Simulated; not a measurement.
# NaAlNH3: results and run times by method

NaAlNH3 (SMILES [NH2][AlH][Na]) has 6 atoms, and is taken here as neutral and with spin multiplicity 1. A run at the CCSD(T)/def2-TZVPP level (147 basis functions) finished in 19 s, on 2 threads of an Arm Neoverse V1. Every run below took under a minute.

Neighbour distances: Na–Al 2.90 Å, Al–N 1.79 Å, Al–H 1.62 Å, N–H 1.01 Å. Single points, computed with an electronic-structure code. Settings: def2-TZVPP (147 functions). Each one ran with 2 threads of an Arm Neoverse V1.
- PBE-D4: 1.7 s; energy −461.00959 hartree
- r²SCAN-D4: 3.6 s; energy −461.23641 hartree
- B3LYP-D4: 2.6 s; energy −461.37623 hartree
- PBE0-D4: 2.2 s; energy −461.04854 hartree, HOMO–LUMO gap 3.31 eV
- ωB97M-V: 8.0 s; energy −461.26798 hartree
- CCSD(T) (7 frozen orbitals): 19 s; energy −460.53156 hartree, correlation energy −0.51581 hartree

With matching settings and hardware, r²SCAN-D4 took about 2.1 times as long as PBE-D4, ωB97M-V about 4.7 times and CCSD(T) about 11 times.

The CCSD(T) run was launched with `dft run in.yaml --threads 2 --pin off --events-out ev --progress --plain --max-ram 4352MiB`.

Times are wall-clock times, each measured once on a shared host, where other jobs can slow it. The program was a development build of December 2026, and later builds may differ in speed. Unless noted, its times include a search for a lower state from other starts. Results belong to these settings; their convergence is not shown here.
